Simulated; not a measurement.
The cost of calculations on C5H6BrFO

C5H6BrFO (SMILES O=C1CCC(Br)C1F) has 14 atoms, and is taken here as neutral and with spin multiplicity 1. A run at the CCSD(T)/def2-SVP level (160 basis functions) took 1.7 min, on 4 threads of an Arm Neoverse V1.

Neighbour distances include: C–Br 1.95 Å, C–F 1.39 Å, C–O 1.20 Å, C–C 1.51 to 1.55 Å. Single points, computed with an electronic-structure code. Each one ran with 4 threads of an Arm Neoverse V1.

Method   Basis                       Energy (hartree)  Correlation energy (hartree)  Wall time  Notes
MP2      def2-TZVPP (349 functions)  −2941.25500       −1.56933                      20 s       16 frozen orbitals
CCSD(T)  def2-SVP (160 functions)    −2940.29364       −1.35395                      1.7 min    16 frozen orbitals

No cost ratio is given, since the runs differ in settings.

Another geometry was used too. Neighbour distances include: C–Br 1.95 Å, C–F 1.38 Å, C–O 1.19 Å, C–C 1.51 to 1.55 Å. Single point, run with an electronic-structure code. Settings: def2-SVP (160 functions); no search from other starts. r²SCAN-D4 took 4.2 s on 4 threads of an Arm Neoverse V1. Result: energy −2942.56698 hartree.

The CCSD(T)/def2-SVP run was launched with:
    dft run input.yaml --threads 4 --pin off --max-ram 7830MiB --events-out events.jsonl --progress --plain --runs-dir runs

Each time is the wall time of a single run on a shared host, where other jobs can slow it. The times of the program are those of a development build of December 2026. Unless noted, its times include a search for a lower state from other starts. The results hold for the settings shown, and need not be converged.
